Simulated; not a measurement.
# Timings for ZrNH3OCl2: LDA, RPA@PBE and more

ZrNH3OCl2 (SMILES [NH2][Zr]([OH])([Cl])[Cl]) has 8 atoms, and is taken here as neutral and with spin multiplicity 1. A run at the RPA@PBE/def2-TZVPP level (244 basis functions) needed 9.5 s, on 2 threads of an AMD EPYC 7R13 (Zen 3). Every run below took under a minute.

Neighbour distances include: Zr–Cl 2.36 Å, Zr–O 1.90 Å, Zr–N 2.01 Å, O–H 0.95 Å. Single points, computed with an electronic-structure code. Settings: core potential.

| Method | Basis | Energy (hartree) | Correlation energy (hartree) | HOMO–LUMO gap (eV) | Dipole (D) | Wall time | Hardware | Notes |
| --- | --- | --- | --- | --- | --- | --- | --- | --- |
| LDA | def2-TZVPP (244 functions) | −1095.53495 | – | 4.36 | – | 2.5 s | 2 threads, AMD EPYC 7R13 (Zen 3) |  |
| revPBE-D4 | def2-TZVPP (244 functions) | −1099.45372 | – | 4.41 | – | 3.7 s | 2 threads, AMD EPYC 7R13 (Zen 3) |  |
| B97M-V | def2-TZVPP (244 functions) | −1099.35288 | – | 4.97 | – | 14 s | 2 threads, AMD EPYC 7R13 (Zen 3) |  |
| r²SCAN-D4 | def2-TZVPP (244 functions) | −1099.51298 | – | 4.87 | 3.44 | 8.5 s | 2 threads, AMD EPYC 7R13 (Zen 3) | also forces |
| HSE06-D4 | def2-TZVPP (244 functions) | −1099.13241 | – | 5.84 | – | 6.5 s | 2 threads, AMD EPYC 7R13 (Zen 3) |  |
| PBE0-D4 | def2-TZVPP (244 functions) | −1099.15538 | – | 6.63 | – | 6.5 s | 2 threads, AMD EPYC 7R13 (Zen 3) |  |
| r²SCAN0-D4 | def2-TZVPP (244 functions) | −1099.44453 | – | 6.96 | – | 10 s | 2 threads, AMD EPYC 7R13 (Zen 3) |  |
| B2PLYP | def2-TZVPP (244 functions) | −1099.17813 | – | – | – | 11 s | 2 threads, AMD EPYC 7R13 (Zen 3) | 12 frozen orbitals |
| MP2 | def2-QZVPP (425 functions) | −1098.31351 | −1.30935 | – | – | 15 s | 1 × NVIDIA H100 + 2 threads, AMD EPYC 7R13 (Zen 3) | 12 frozen orbitals |
| RPA@PBE | def2-TZVPP (244 functions) | −1098.72741 | −1.83705 | – | – | 9.5 s | 2 threads, AMD EPYC 7R13 (Zen 3) | 12 frozen orbitals |
| CCSD(T) | def2-SVP (110 functions) | −1097.40804 | −0.92785 | – | – | 17 s | 2 threads, AMD EPYC 7R13 (Zen 3) | 12 frozen orbitals |

On like hardware and at like settings, PBE0-D4/def2-TZVPP took about 1.8 times as long as revPBE-D4/def2-TZVPP, B2PLYP/def2-TZVPP about 3.0 times and RPA@PBE/def2-TZVPP about 2.6 times. No ratio to revPBE-D4/def2-TZVPP is drawn for r²SCAN-D4/def2-TZVPP, MP2/def2-QZVPP or CCSD(T)/def2-SVP, since the runs differ in hardware or settings. A busy host probably lengthened the run of MP2/def2-QZVPP.

The RPA@PBE/def2-TZVPP run was launched with `dft run in.yaml --threads 2 --pin off --events-out ev --progress --plain --max-ram 32768MiB --backend cpu`.

Times are wall-clock times, each measured once on a shared host, where other jobs can slow it. Other jobs may have used the GPU too. The program was a development build of December 2026, and later builds may differ in speed. Unless noted, its times include a search for a lower state from other starts. Results belong to these settings; their convergence is not shown here.
